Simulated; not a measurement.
# The cost of calculations on CH5BFNO

CH5BFNO has 10 atoms, and is taken here as neutral and with spin multiplicity 1. A run at the CCSD(T)/def2-TZVPP level (225 basis functions) needed 93 s, on 4 threads of an Arm Neoverse V2. Every run below took under five minutes.

Neighbour distances include: C–F 1.37 Å, C–O 1.35 Å, C–N 1.51 Å, B–N 1.66 Å. Single points, computed with an electronic-structure code. Each one ran with 4 threads of an Arm Neoverse V2.

| Method | Basis | Energy (hartree) | Correlation energy (hartree) | HOMO–LUMO gap (eV) | Dipole (D) | Wall time | Notes |
| --- | --- | --- | --- | --- | --- | --- | --- |
| PBE-D4 | def2-TZVPP (225 functions) | −295.57051 | – | 6.06 | 4.14 | 1.8 s | also forces |
| r²SCAN-D4 | def2-TZVPP (225 functions) | −295.74923 | – | 7.06 | 4.16 | 3.3 s | also forces |
| PBE0-D4 | def2-TZVPP (225 functions) | −295.58203 | – | 8.36 | – | 1.9 s |  |
| ωB97M-V | def2-TZVPP (225 functions) | −295.79861 | – | 12.09 | 4.16 | 7.5 s | also forces |
| ωB97X-V | def2-TZVPP (225 functions) | −295.80487 | – | 12.67 | – | 5.5 s |  |
| B2PLYP | def2-TZVPP (225 functions) | −295.68762 | – | – | – | 3.6 s | 5 frozen orbitals |
| MP2 | def2-QZVPP (435 functions) | −295.38576 | −1.05432 | – | – | 15 s | 5 frozen orbitals |
| CCSD(T) | def2-TZVPP (225 functions) | −295.35802 | −1.03981 | – | – | 93 s | 5 frozen orbitals |

At the same numerical settings on the same kind of machine, r²SCAN-D4/def2-TZVPP took about 1.9 times as long as PBE-D4/def2-TZVPP, and ωB97M-V/def2-TZVPP about 4.3 times. No ratio to PBE-D4/def2-TZVPP is drawn for the other higher levels, since the runs differ in settings.

The CCSD(T)/def2-TZVPP run was launched with `dft run in.yaml --threads 4 --pin off --events-out ev --progress --plain --max-ram 10444MiB`.

Times are wall-clock times, each measured once on a host shared with other jobs, which makes it rough. The times of the program are those of a development build of December 2026. Unless noted, its times include a search for a lower state from other starts. Results belong to these settings; their convergence is not shown here.
